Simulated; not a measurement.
How long does CCSD(T) take for C3H10AlNO?

C3H10AlNO (SMILES C[O+]1CC[NH][AlH2-]1) has 16 atoms, and is taken here as neutral and with spin multiplicity 1. A run at the CCSD(T)/def2-SVP level (138 basis functions) finished in 22 s, on 4 threads of an Arm Neoverse V1. Every run below took under a minute.

Neighbour distances include: Al–O 2.00 Å, Al–N 1.84 Å, C–O 1.41 to 1.44 Å, C–N 1.44 Å. Single points, run with an electronic-structure code. Each run used 4 threads of an Arm Neoverse V1.

Method   Basis                       Energy (hartree)  Correlation energy (hartree)  Wall time  Notes
MP2      def2-TZVPP (337 functions)  −491.83415        −1.05549                      8.1 s      10 frozen orbitals
CCSD(T)  def2-SVP (138 functions)    −491.35317        −0.94143                      22 s       10 frozen orbitals

No cost ratio is given, since the runs differ in settings.

Another geometry was used too. Neighbour distances include: Al–O 1.89 Å, Al–N 1.81 Å, C–O 1.40 to 1.41 Å, C–N 1.45 Å. Single point, computed with an electronic-structure code. Settings: def2-SVP (138 functions); no search from other starts. r²SCAN-D4 took 2.1 s on 4 threads of an Arm Neoverse V1. Result: energy −492.31309 hartree.

The CCSD(T)/def2-SVP run was launched with:
    dft run input.yaml --threads 4 --pin off --max-ram 7830MiB --events-out events.jsonl --progress --plain --runs-dir runs

Each time is the wall time of a single run on a shared host, where other jobs can slow it. The program was a development build of December 2026, and later builds may differ in speed. Unless noted, its times include a search for a lower state from other starts. The results hold for the settings shown, and need not be converged.
